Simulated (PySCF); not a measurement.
# ErNH3: results and run times by method

ErNH3 has 5 atoms, and is taken here with a charge of +3 and with spin multiplicity 1. A run at the TPSSh level (62 basis functions) finished in 2.7 s in PySCF, on 2 threads of an AMD EPYC 7B13 (Zen 3), building on an earlier run. Every run below took under ten seconds.

Neighbour distances: Er–N 2.29 Å, N–H 1.05 Å. Single points with forces, run with PySCF 2.14.0. Settings: Er lcecp-1-SVP with ECP57, N def2-SVP, H def2-SVP (62 functions); density fitting; 11 f electrons in the core, outside the multiplicity; started from an earlier run. Each one ran with 2 threads of an AMD EPYC 7B13 (Zen 3).

| Method | Energy (hartree) | HOMO–LUMO gap (eV) | Wall time |
| --- | --- | --- | --- |
| PBE | −93.34971 | 5.20 | 2.1 s |
| HF | −92.74398 | 14.47 | 0.90 s |
| TPSSh | −93.42333 | 6.47 | 2.7 s |
| ωB97X | −93.41937 | 12.73 | 2.2 s |

No ratio to PBE is drawn for TPSSh or ωB97X, because of a start from an earlier run.

The TPSSh run was launched with `OMP_NUM_THREADS=2 python run.py`.

Times are wall-clock times, each measured once on a shared host, where other jobs can slow it. Results belong to these settings; their convergence is not shown here.
